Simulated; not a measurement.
# BGe48H16Cl3: results and run times by method

The system is a slab of composition BGe48H16Cl3. A run at the HSE06-D3(BJ) level (68 atoms, 1×1×1 k mesh) needed 13 s, on one NVIDIA H100 GPU and 4 threads of an AMD EPYC 7R13 (Zen 3). Every run below took under a minute.

Cell: 68 atoms, edges of 11.316, 11.316 and 23.742 Å, angles of 90°. Single points, run with an electronic-structure code. Settings: a 1×1×1 k mesh; no spin polarisation. Each run used one NVIDIA H100 GPU and 4 threads of an AMD EPYC 7R13 (Zen 3).

| Method | Basis | Gap (eV) | Largest force (eV/Å) | Wall time | Notes |
| --- | --- | --- | --- | --- | --- |
| PBE | PAW, 420 eV | 0.53 | 0.262 | 2.5 s | also forces |
| PBEsol | PAW, 420 eV | 0.51 | 0.302 | 2.6 s | also forces |
| r²SCAN | PAW, 500 eV | 0.71 | 0.346 | 5.5 s | also forces |
| HSE06-D3(BJ) | PAW, 420 eV | 1.07 | – | 13 s |  |

No ratio to PBE is drawn for r²SCAN or HSE06-D3(BJ), since the runs differ in settings. From PBE to HSE06-D3(BJ) the gap goes from 0.53 to 1.07 eV.

Times are wall-clock times, each measured once on a host shared with other jobs, which makes it rough. Other jobs may have used the GPU too. The times of the program are those of a development build of December 2026. Gaps lie between the cell's highest filled and lowest empty level on the k mesh. Results belong to these settings; their convergence is not shown here.
